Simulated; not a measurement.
# What PBE and CCSDT(Q) cost for CH4Ge

CH4Ge has 6 atoms, and is taken here with a charge of +1 and with spin multiplicity 2. A run at the CCSDT(Q)/cc-pVTZ level (129 basis functions) took 68 s, on one NVIDIA H100 GPU and 2 threads of an AMD EPYC 7R13 (Zen 3). Every run below took under five minutes.

Neighbour distances: Ge–C 1.90 Å, Ge–H 1.54 Å, C–H 1.08 Å. Single points, run with an electronic-structure code. Settings: cc-pVTZ (129 functions); unrestricted.

| Method | Energy (hartree) | Correlation energy (hartree) | Wall time | Hardware | Notes |
| --- | --- | --- | --- | --- | --- |
| PBE | −2116.69254 | – | 6.0 s | 1 × NVIDIA H100 + 2 threads, AMD EPYC 7R13 (Zen 3) |  |
| r²SCAN | −2117.03590 | – | 7.5 s | 1 × NVIDIA H100 + 2 threads, AMD EPYC 7R13 (Zen 3) |  |
| HF | −2115.17912 | – | 9.5 s | 1 thread, AMD EPYC 7R13 (Zen 3) |  |
| B3LYP | −2117.12318 | – | 4.2 s | 1 × NVIDIA H100 + 2 threads, AMD EPYC 7R13 (Zen 3) |  |
| PBE0 | −2116.75256 | – | 4.7 s | 1 × NVIDIA H100 + 2 threads, AMD EPYC 7R13 (Zen 3) |  |
| ωB97M-V | −2116.91887 | – | 8.5 s | 1 × NVIDIA H100 + 2 threads, AMD EPYC 7R13 (Zen 3) |  |
| B2PLYP | −2116.61400 | – | 6.0 s | 1 × NVIDIA H100 + 2 threads, AMD EPYC 7R13 (Zen 3) | 15 frozen orbitals |
| RPA@PBE | −2115.60128 | −0.47918 | 9.0 s | 1 × NVIDIA H100 + 2 threads, AMD EPYC 7R13 (Zen 3) | 15 frozen orbitals |
| CCSD(T) | −2115.44357 | −0.26442 | 12 s | 1 × NVIDIA H100 + 2 threads, AMD EPYC 7R13 (Zen 3) | 15 frozen orbitals |
| CCSDT(Q) | −2115.44579 | −0.26664 | 68 s | 1 × NVIDIA H100 + 2 threads, AMD EPYC 7R13 (Zen 3) | 15 frozen orbitals |

No ratio to PBE is drawn for the higher levels, because of searches for a lower state. CCSDT(Q) lies 2.22 millihartree below CCSD(T).

Another geometry was used too. Neighbour distances: Ge–C 1.96 Å, Ge–H 1.54 Å, C–H 1.11 Å. Single points, computed with an electronic-structure code. Settings: cc-pVDZ (61 functions). Hardware for each run: 1 thread of an Arm Neoverse V2.

| Method | Energy (hartree) | Correlation energy (hartree) | Wall time | Notes |
| --- | --- | --- | --- | --- |
| PBE | −2116.59198 | – | 3.5 s | unrestricted |
| MP2 | −2115.24562 | −0.17472 | 2.6 s | 15 frozen orbitals; restricted open-shell |
| MRCISD+Q(9,9) | −2115.29765 | – | 15 s | frozen core; restricted open-shell |

No ratio to PBE is drawn for MP2 or MRCISD+Q(9,9), since the runs differ in settings.

The CCSDT(Q)/cc-pVTZ run was launched with `dft run in.yaml --threads 2 --pin off --events-out ev --progress --plain --max-ram 24576MiB --backend cuda --devices 0, --max-vram 18GiB`.

Each time is the wall time of a single run on a host shared with other jobs, which makes it rough. Other jobs may have used the GPU too. The program was a development build of December 2026, and later builds may differ in speed. Unless noted, its times include a search for a lower state from other starts. The results hold for the settings shown, and need not be converged.
